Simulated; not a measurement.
# C2H2Cl: results and run times by method

C2H2Cl has 5 atoms, and is taken here with a charge of −1 and with spin multiplicity 3, which need not be its ground state. A run at the CCSD(T)/def2-TZVPPD level (159 basis functions) took 2.4 min, on 2 threads of an Intel Xeon at 2.5 GHz (Skylake/Cascade Lake). Every run below took under five minutes.

Neighbour distances: C–C 1.33 Å, C–H 1.11 Å. No bond of normal length joins C2H2 and Cl, which come within 2.26 Å. Single points, computed with an electronic-structure code. Settings: unrestricted. Each one ran with 2 threads of an Intel Xeon at 2.5 GHz (Skylake/Cascade Lake).
- PBE0 (def2-TZVPD, 138 functions; also forces): 6.3 s; energy −537.28935 hartree
- CCSD(T) (def2-TZVPPD, 159 functions; 7 frozen orbitals): 2.4 min; energy −536.87321 hartree, correlation energy −0.54840 hartree

No cost ratio is given, since the runs differ in settings. ⟨S²⟩ of the unrestricted determinant reaches 2.17, against 2.00 for a pure spin state.

The CCSD(T)/def2-TZVPPD run was launched with `dft run input.yaml --threads 2 --pin off --max-ram 4350MiB --events-out events.jsonl --progress --plain --runs-dir runs`.

Each time is the wall time of a single run on a host shared with other jobs, which makes it rough. The times of the program are those of a development build of December 2026. Unless noted, its times include a search for a lower state from other starts. Results belong to these settings; their convergence is not shown here.
